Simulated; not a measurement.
# How long does r²SCAN take for WAlB?

The system is a crystal of composition WAlB. A relaxation of cell and atoms at the r²SCAN level (6 atoms, 9×9×9 k mesh) finished in 70 s, on 2 threads of an Arm Neoverse V1. Every run below took under five minutes.

Starting cell: 6 atoms, space group Cmcm, edges of 7.141, 7.141 and 3.104 Å, angles of 90°, 90° and 154.1°, 11.54 Å³ per atom. Relaxations of cell and atoms, computed with an electronic-structure code. Settings: a 9×9×9 k mesh; no spin polarisation. Each one ran with 2 threads of an Arm Neoverse V1.
- BLYP (plane waves to 420 eV with PAW): 60 s; relaxed volume 12.05 Å³/atom, no gap
- PBEsol (plane waves to 420 eV with PAW): 39 s; relaxed volume 11.48 Å³/atom, no gap
- r²SCAN (plane waves to 500 eV with PAW): 70 s; relaxed volume 11.53 Å³/atom, no gap

No ratio to BLYP is drawn for r²SCAN, since the runs differ in settings.

The r²SCAN run was launched with `dft run input.yaml --threads 2 --pin off --max-ram 5632MiB --backend cpu --events-out ev --progress --plain --runs-dir out`.

Times are wall-clock times, each measured once on a host shared with other jobs, which makes it rough. The program was a development build of December 2026, and later builds may differ in speed. The results hold for the settings shown, and need not be converged.
